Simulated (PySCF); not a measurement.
# C6H9ClO: results and run times by method

C6H9ClO (SMILES C=C(CCl)C(=O)CC) has 17 atoms, and is taken here as neutral and with spin multiplicity 1. A TDDFT calculation at the PBE0/def2-SVPD level (242 basis functions) finished in 33 s in PySCF, on 1 thread of an Intel Xeon 6975P-C (Granite Rapids).

Neighbour distances: C–Cl 1.77 Å, C–O 1.21 Å, C–C 1.33 to 1.52 Å, C–H 1.07 to 1.09 Å. TDDFT calculations with polarisability, computed with PySCF 2.14.0 (with in-house routines). Settings: def2-SVPD (242 functions); density fitting. Hardware for each run: 1 thread of an Intel Xeon 6975P-C (Granite Rapids).

| Method | Lowest singlet excitation (eV) | HOMO–LUMO gap (eV) | Wall time | Notes |
| --- | --- | --- | --- | --- |
| BLYP | 3.38 | 3.23 | 48 s | 6 singlets and 2 triplets; also fields on a grid |
| PBE0 | 3.83 | 5.79 | 33 s | 1 singlet and 5 triplets |

No cost ratio is given, since the runs differ in settings.

Each time is the wall time of a single run on a host shared with other jobs, which makes it rough. The results hold for the settings shown, and need not be converged.
